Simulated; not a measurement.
The cost of calculations on SnAs

The system is a crystal of composition SnAs. A relaxation of cell and atoms at the r²SCAN level (2 atoms, 9×9×9 k mesh) finished in 39 s, on 2 threads of an Arm Neoverse V2, building on an earlier run. Every run below took under a minute.

Starting cell: 2 atoms, space group F-43m, edges of 4.405 Å, angles of 60°, 30.21 Å³ per atom. Relaxation of cell and atoms, run with an electronic-structure code. Further output: DOS, Bader charges, populations and fields on a grid. Settings: plane waves to 500 eV with PAW; a 9×9×9 k mesh; no spin polarisation; started from an earlier run. r²SCAN took 39 s on 2 threads of an Arm Neoverse V2. Result: relaxed volume 32.44 Å³/atom, no gap.

Starting cell: 2 atoms, space group F-43m, edges of 4.355 Å, angles of 60°, 29.20 Å³ per atom. Relaxation of cell and atoms, run with an electronic-structure code. Settings: plane waves to 420 eV with PAW; a 6×6×6 k mesh; no spin polarisation. PBE took 5.8 s on 1 thread of an Arm Neoverse V2. Result: relaxed volume 33.68 Å³/atom, no gap.

The r²SCAN run was launched with:
    dft run input.yaml --threads 2 --pin off --max-ram 2560MiB --backend cpu --events-out ev --progress --plain --runs-dir out

Each time is the wall time of a single run on a host shared with other jobs, which makes it rough. The program was a development build of December 2026, and later builds may differ in speed. Results belong to these settings; their convergence is not shown here.
